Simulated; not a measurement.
# How long does CCSD(T) take for C2H6ClNOW?

C2H6ClNOW (SMILES C[N]=[W]([CH3])(=[O])[Cl]) has 12 atoms, and is taken here as neutral and with spin multiplicity 1. A run at the CCSD(T)/def2-SVP level (136 basis functions) took 39 s, on 4 threads of an Arm Neoverse V2. Every run below took under a minute.

Neighbour distances include: W–Cl 2.29 Å, W–O 1.70 Å, W–N 1.74 Å, W–C 2.11 Å. Single points, run with an electronic-structure code. Settings: core potential. Each one ran with 4 threads of an Arm Neoverse V2.

| Method | Basis | Energy (hartree) | Correlation energy (hartree) | HOMO–LUMO gap (eV) | Dipole (D) | Wall time | Notes |
| --- | --- | --- | --- | --- | --- | --- | --- |
| LDA | def2-TZVPP (306 functions) | −734.04533 | – | 3.47 | – | 2.4 s |  |
| revPBE-D4 | def2-TZVPP (306 functions) | −737.32205 | – | 3.56 | – | 4.1 s |  |
| B97M-V | def2-TZVPP (306 functions) | −737.20702 | – | 3.99 | – | 20 s |  |
| r²SCAN-D4 | def2-TZVPP (306 functions) | −737.25781 | – | 3.89 | 2.55 | 10 s | also forces |
| CAM-B3LYP-D4 | def2-TZVPP (306 functions) | −737.22160 | – | 7.99 | – | 7.5 s |  |
| HSE06-D4 | def2-TZVPP (306 functions) | −736.93543 | – | 4.83 | – | 7.0 s |  |
| PBE0-D4 | def2-TZVPP (306 functions) | −736.95475 | – | 5.61 | – | 6.5 s |  |
| B2PLYP | def2-TZVPP (306 functions) | −736.95257 | – | – | – | 13 s | 9 frozen orbitals |
| MP2 | def2-TZVPP (306 functions) | −736.15131 | −1.51677 | – | – | 8.5 s | 9 frozen orbitals |
| RPA@PBE | def2-TZVPP (306 functions) | −736.79874 | −2.25466 | – | – | 16 s | 9 frozen orbitals |
| CCSD(T) | def2-SVP (136 functions) | −735.40952 | −1.21448 | – | – | 39 s | 9 frozen orbitals |

With matching settings and hardware, B2PLYP/def2-TZVPP took about 5.5 times as long as LDA/def2-TZVPP, MP2/def2-TZVPP about 3.6 times and RPA@PBE/def2-TZVPP about 6.6 times. No ratio to LDA/def2-TZVPP is drawn for r²SCAN-D4/def2-TZVPP or CCSD(T)/def2-SVP, since the runs differ in settings.

The CCSD(T)/def2-SVP run was launched with `dft run in.yaml --threads 4 --pin off --events-out ev --progress --plain --max-ram 11315MiB`.

Times are wall-clock times, each measured once on a shared host, where other jobs can slow it. The times of the program are those of a development build of December 2026. Unless noted, its times include a search for a lower state from other starts. Results belong to these settings; their convergence is not shown here.
